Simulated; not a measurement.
# The cost of calculations on H4OBr

H4OBr (SMILES Br.[OH3+]) has 6 atoms, and is taken here with a charge of +1 and with spin multiplicity 1. A run at the CCSD(T)/def2-TZVPPD level (165 basis functions) took 16 s, on 2 threads of an AMD EPYC 9R45 (Zen 5).

Neighbour distances: Br–H 1.43 Å, O–H 0.97 to 1.05 Å. No bond of normal length joins H3O and HBr, which come within 1.99 Å. Single points, run with an electronic-structure code. Each one ran with 2 threads of an AMD EPYC 9R45 (Zen 5).

| Method | Basis | Energy (hartree) | Correlation energy (hartree) | Wall time | Notes |
| --- | --- | --- | --- | --- | --- |
| BLYP-D4 | def2-TZVPPD (165 functions) | −2651.53639 | – | 1.0 s |  |
| PBE-D4 | def2-TZVPPD (165 functions) | −2651.05702 | – | 0.85 s |  |
| B97M-V | def2-TZVPPD (165 functions) | −2651.03566 | – | 2.7 s |  |
| r²SCAN-D4 | def2-TZVPPD (165 functions) | −2651.47116 | – | 1.4 s |  |
| HF | STO-3G (27 functions) | −2620.59315 | – | 0.10 s |  |
| B3LYP-D4 | def2-TZVPPD (165 functions) | −2651.56117 | – | 1.2 s |  |
| HSE06-D4 | def2-TZVPPD (165 functions) | −2651.14802 | – | 1.2 s |  |
| ωB97M-V | def2-TZVPPD (165 functions) | −2651.34220 | – | 3.2 s |  |
| B2PLYP | def2-TZVPPD (165 functions) | −2651.08919 | – | 1.9 s | 10 frozen orbitals |
| MP2 | def2-QZVPPD (296 functions) | −2650.30622 | −0.89295 | 5.5 s | 10 frozen orbitals |
| CCSD(T) | def2-TZVPPD (165 functions) | −2649.95087 | −0.59021 | 16 s | 10 frozen orbitals |

With matching settings and hardware, ωB97M-V/def2-TZVPPD took about 3.2 times as long as BLYP-D4/def2-TZVPPD, B2PLYP/def2-TZVPPD about 1.9 times and CCSD(T)/def2-TZVPPD about 16 times. No ratio to BLYP-D4/def2-TZVPPD is drawn for MP2/def2-QZVPPD, since the runs differ in settings.

The CCSD(T)/def2-TZVPPD run was launched with `dft run in.yaml --threads 2 --pin off --events-out ev --progress --plain --max-ram 5222MiB`.

Times are wall-clock times, each measured once on a host shared with other jobs, which makes it rough. The times of the program are those of a development build of December 2026. Unless noted, its times include a search for a lower state from other starts. The results hold for the settings shown, and need not be converged.
